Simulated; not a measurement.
What r²SCAN and CCSD(T) cost for C4H7F2NO

C4H7F2NO (SMILES CC(C(N)=O)C(F)F) has 15 atoms, and is taken here as neutral and with spin multiplicity 1. A run at the CCSD(T)/def2-SVP level (147 basis functions) finished in 58 s, on 4 threads of an Arm Neoverse V1. Every run below took under a minute.

Neighbour distances include: C–F 1.35 to 1.37 Å, C–O 1.21 Å, C–N 1.35 Å, C–C 1.52 to 1.54 Å. Single points, run with an electronic-structure code. Each run used 4 threads of an Arm Neoverse V1.

Method   Basis                       Energy (hartree)  Correlation energy (hartree)  Wall time  Notes
MP2      def2-TZVPP (346 functions)  −485.56611        −1.59938                      13 s       8 frozen orbitals
CCSD(T)  def2-SVP (147 functions)    −484.73817        −1.34733                      58 s       8 frozen orbitals

No cost ratio is given, since the runs differ in settings.

Another geometry was used too. Neighbour distances include: C–F 1.36 Å, C–O 1.21 Å, C–N 1.35 Å, C–C 1.53 Å. Single point, run with an electronic-structure code. Settings: def2-SVP (147 functions); no search from other starts. r²SCAN-D4 took 2.3 s on 4 threads of an Arm Neoverse V1. Result: energy −485.72058 hartree.

The CCSD(T)/def2-SVP run was launched with:
    dft run input.yaml --threads 4 --pin off --max-ram 7830MiB --events-out events.jsonl --progress --plain --runs-dir runs

Times are wall-clock times, each measured once on a host shared with other jobs, which makes it rough. The program was a development build of December 2026, and later builds may differ in speed. Unless noted, its times include a search for a lower state from other starts. Results belong to these settings; their convergence is not shown here.
